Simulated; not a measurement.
# What MP2 and CCSD(T) cost for C4H10O

C4H10O has 15 atoms, and is taken here with a charge of −1 and with spin multiplicity 2. A run at the CCSD(T)/6-31G* level (95 basis functions) needed 70 s, on 1 thread of an Arm Neoverse V2. Every run below took under five minutes.

Neighbour distances: C–O 1.40 to 1.41 Å, C–C 1.51 to 1.52 Å, C–H 1.09 to 1.10 Å. Single points, run with an electronic-structure code. Settings: 6-31G* (95 functions); unrestricted. Each run used 1 thread of an Arm Neoverse V2.

| Method | Energy (hartree) | Correlation energy (hartree) | Wall time | Notes |
| --- | --- | --- | --- | --- |
| MP2 | −232.64410 | −0.72738 | 3.9 s | 5 frozen orbitals |
| CCSD | −232.69856 | −0.78184 | 42 s | 5 frozen orbitals |
| CCSD(T) | −232.72216 | −0.80544 | 70 s | 5 frozen orbitals |

No ratio to MP2 is drawn for CCSD or CCSD(T), because of searches for a lower state. MP2 gives 90 % of the correlation energy of CCSD(T).

The CCSD(T) run was launched with `dft run molecule.yaml --threads 1 --pin off --max-ram 3480MiB --events-out events.jsonl --progress --plain --runs-dir runs`.

Each time is the wall time of a single run on a shared host, where other jobs can slow it. The times of the program are those of a development build of December 2026. Unless noted, its times include a search for a lower state from other starts. Results belong to these settings; their convergence is not shown here.
